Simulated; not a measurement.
# ZrH3OF3 at 2 levels of theory: results, times and hardware

ZrH3OF3 has 8 atoms, and is taken here as neutral and with spin multiplicity 1. A geometry optimisation at the B3LYP/def2-SVP level (102 basis functions) finished in 55 s, on 2 threads of an Arm Neoverse V1. Every run below took under a minute.

Neighbour distances at the start: Zr–F 1.90 Å, Zr–H 1.86 Å, O–H 0.97 to 0.99 Å. No bond of normal length joins ZrHF3 and H2O, which come within 1.86 Å. Geometry optimisation, computed with an electronic-structure code. Settings: def2-SVP (102 functions); core potential. B3LYP took 55 s on 2 threads of an Arm Neoverse V1. Result: energy −423.59831 hartree, dipole 5.02 D.

Neighbour distances at the start: Zr–F 1.88 Å, Zr–H 1.86 Å, O–H 0.98 to 0.99 Å. No bond of normal length joins ZrHF3 and H2O, which come within 1.86 Å. Geometry optimisation, run with an electronic-structure code. Settings: def2-SVP (102 functions); core potential. LDA took 19 s on 2 threads of an Intel Xeon 6975P-C (Granite Rapids). Result: energy −421.01157 hartree, dipole 3.92 D.

The B3LYP run was launched with `dft run input.yaml --threads 2 --pin off --max-ram 3072MiB --backend cpu --events-out ev --progress --plain --runs-dir out`.

Times are wall-clock times, each measured once on a shared host, where other jobs can slow it. The times of the program are those of a development build of December 2026. Unless noted, its times include a search for a lower state from other starts. The results hold for the settings shown, and need not be converged.
